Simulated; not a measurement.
# How long does RPA@PBE take for C2H5BS?

C2H5BS has 9 atoms, and is taken here with a charge of −1 and with spin multiplicity 2. A run at the RPA@PBE/aug-pcseg-2 level (303 basis functions) finished in 60 s, on 2 threads of an Arm Neoverse V2. Every run below took under five minutes.

Neighbour distances include: C–S 1.76 Å, C–C 1.34 Å, B–C 1.54 Å, S–H 1.34 Å. Single point, computed with an electronic-structure code. Settings: aug-pcseg-2 (303 functions); unrestricted. RPA@PBE (8 frozen orbitals) took 60 s on 2 threads of an Arm Neoverse V2. Result: energy −501.88113 hartree, correlation energy −1.06875 hartree.

Another geometry was used too. Neighbour distances include: C–S 1.83 Å, C–C 1.42 Å, B–C 1.42 Å, S–H 1.36 Å. The geometry need not be a minimum. Single point with forces, run with an electronic-structure code. Settings: def2-mTZVP (94 functions); unrestricted; density fitting. PBE0 took 1.1 s on 2 threads of an Arm Neoverse V2. Result: energy −501.94968 hartree.

The RPA@PBE/aug-pcseg-2 run was launched with `dft run in.yaml --threads 2 --pin off --events-out ev --progress --plain --max-ram 4352MiB`.

Times are wall-clock times, each measured once on a shared host, where other jobs can slow it. The program was a development build of December 2026, and later builds may differ in speed. Unless noted, its times include a search for a lower state from other starts. Results belong to these settings; their convergence is not shown here.
